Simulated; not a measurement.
# What r²SCAN and CCSD(T) cost for C2HBeLi

C2HBeLi has 5 atoms, and is taken here as neutral and with spin multiplicity 3, which need not be its ground state. A run at the CCSD(T)/def2-TZVPP level (114 basis functions) needed 36 s, on 1 thread of an Arm Neoverse V2.

Neighbour distances include: C–C 1.30 Å, Be–C 1.73 to 1.77 Å, Li–C 1.93 Å, Li–Be 2.55 Å. Single point, run with an electronic-structure code. Settings: def2-TZVPP (114 functions); unrestricted. CCSD(T) (2 frozen orbitals) took 36 s on 1 thread of an Arm Neoverse V2. Result: energy −98.76490 hartree, correlation energy −0.43467 hartree.

Another geometry was used too. Neighbour distances include: C–C 1.36 Å, Be–C 1.60 to 1.76 Å, Li–C 1.90 Å, Li–Be 2.52 Å. Single point, run with an electronic-structure code. Settings: def2-SVP (51 functions); unrestricted; no search from other starts. r²SCAN-D4 took 2.4 s on 1 thread of an Arm Neoverse V2. Result: energy −98.80915 hartree.

The CCSD(T)/def2-TZVPP run was launched with `dft run input.yaml --threads 1 --pin off --max-ram 2610MiB --events-out events.jsonl --progress --plain --runs-dir runs`.

Each time is the wall time of a single run on a shared host, where other jobs can slow it. The times of the program are those of a development build of December 2026. Unless noted, its times include a search for a lower state from other starts. Results belong to these settings; their convergence is not shown here.
